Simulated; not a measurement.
# What LDA and CCSD(T) cost for HfTe2

HfTe2 has 3 atoms, and is taken here as neutral and with spin multiplicity 1. A run at the CCSD(T)/def2-TZVPP level (156 basis functions) needed 39 s, on 4 threads of an Arm Neoverse V2, building on an earlier run.

Neighbour distances: Hf–Te 2.76 Å, Te–Te 2.76 Å. Single points, run with an electronic-structure code. Settings: no search from other starts; core potential; started from an earlier run. Each one ran with 4 threads of an Arm Neoverse V2.

| Method | Basis | Energy (hartree) | Correlation energy (hartree) | HOMO–LUMO gap (eV) | Wall time | Notes |
| --- | --- | --- | --- | --- | --- | --- |
| LDA | def2-TZVP (140 functions) | −583.20020 | – | 0.72 | 0.70 s |  |
| revPBE-D4 | def2-TZVP (140 functions) | −584.22356 | – | 0.78 | 1.4 s |  |
| r²SCAN-D4 | def2-TZVP (140 functions) | −584.29440 | – | 0.94 | 2.8 s |  |
| B3LYP-D4 | def2-TZVP (140 functions) | −584.26951 | – | 1.94 | 1.6 s |  |
| LC-ωPBE | def2-TZVP (140 functions) | −584.11674 | – | 6.46 | 2.6 s |  |
| PBE0-D4 | def2-TZVP (140 functions) | −584.08234 | – | 2.28 | 1.8 s |  |
| MP2 | def2-TZVP (140 functions) | −582.67807 | −1.19469 | – | 1.9 s | 8 frozen orbitals |
| RPA@PBE | def2-TZVP (140 functions) | −582.98651 | −1.55672 | – | 6.5 s | 8 frozen orbitals |
| CCSD(T) | def2-TZVPP (156 functions) | −582.69654 | −1.21182 | – | 39 s | 8 frozen orbitals |

No ratio to LDA/def2-TZVP is drawn for the higher levels, because of different settings or a start from an earlier run.

The CCSD(T)/def2-TZVPP run was launched with `dft run in.yaml --threads 4 --pin off --events-out ev --progress --plain --max-ram 3916MiB`.

Each time is the wall time of a single run on a host shared with other jobs, which makes it rough. The times of the program are those of a development build of December 2026. Results belong to these settings; their convergence is not shown here.
